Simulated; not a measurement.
# AlSi2H4O: results and run times by method

AlSi2H4O has 8 atoms, and is taken here as neutral and with spin multiplicity 2. A run at the r²SCAN-D4/def2-SVP level (88 basis functions) finished in 3.6 s, on 2 threads of an Intel Xeon Platinum 8259CL (Cascade Lake). Every run below took under ten seconds.

Neighbour distances: Al–Si 2.43 to 2.47 Å, Si–O 1.51 Å, Si–H 1.48 Å, Al–H 1.59 Å. Single points, computed with an electronic-structure code. Settings: unrestricted. Hardware for each run: 2 threads of an Intel Xeon Platinum 8259CL (Cascade Lake).

| Method | Basis | Energy (hartree) | Wall time | Notes |
| --- | --- | --- | --- | --- |
| r²SCAN-D4 | def2-SVP (88 functions) | −898.53199 | 3.6 s | no search from other starts |
| HF | STO-3G (36 functions) | −886.26079 | 5.1 s |  |

No ratio is drawn from the two times, since the runs differ in settings. ⟨S²⟩ of the unrestricted determinant reaches 1.18, against 0.75 for a pure spin state.

The r²SCAN-D4/def2-SVP run was launched with `dft run input.yaml --threads 2 --pin off --max-ram 4350MiB --events-out events.jsonl --progress --plain --runs-dir runs`.

Times are wall-clock times, each measured once on a host shared with other jobs, which makes it rough. The program was a development build of December 2026, and later builds may differ in speed. Unless noted, its times include a search for a lower state from other starts. Results belong to these settings; their convergence is not shown here.
